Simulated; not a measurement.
# How long does HSE06 take for Ge20Br4?

The system is a slab of composition Ge20Br4. A run at the HSE06 level (24 atoms, 4×6×1 k mesh) needed 24 min, on 4 threads of an Intel Xeon 6975P-C (Granite Rapids).

Cell: 24 atoms, edges of 8.148, 4.074 and 31.316 Å, angles of 90°. Single points, computed with an electronic-structure code. Settings: plane waves to 420 eV with PAW (an earlier set); no spin polarisation. Hardware for each run: 4 threads of an Intel Xeon 6975P-C (Granite Rapids).

| Method | k mesh | Gap (eV) | Largest force (eV/Å) | Wall time | Notes |
| --- | --- | --- | --- | --- | --- |
| PBE | 6×10×1 | 0.29 | 0.029 | 1.9 min | also forces |
| HSE06 | 4×6×1 | 0.97 | – | 24 min | also fields on a grid |

No cost ratio is given, since the runs differ in settings.

Another structure of this composition, at the start: 24 atoms, edges of 7.995, 3.998 and 31.073 Å, angles of 90°. Relaxation of the atoms, run with an electronic-structure code. Settings: plane waves to 500 eV with PAW (an earlier set); a 4×8×1 k mesh; no spin polarisation. r²SCAN+rVV10 took 23 min on 4 threads of an Intel Xeon at 2.5 GHz (Skylake/Cascade Lake). Result: gap 0.85 eV.

The HSE06 run was launched with `dft run input.yaml --threads 4 --pin off --max-ram 12288MiB --backend cpu --events-out ev --progress --plain --runs-dir out`.

Times are wall-clock times, each measured once on a shared host, where other jobs can slow it. The program was a development build of December 2026, and later builds may differ in speed. Gaps lie between the cell's highest filled and lowest empty level on the k mesh. Results belong to these settings; their convergence is not shown here.
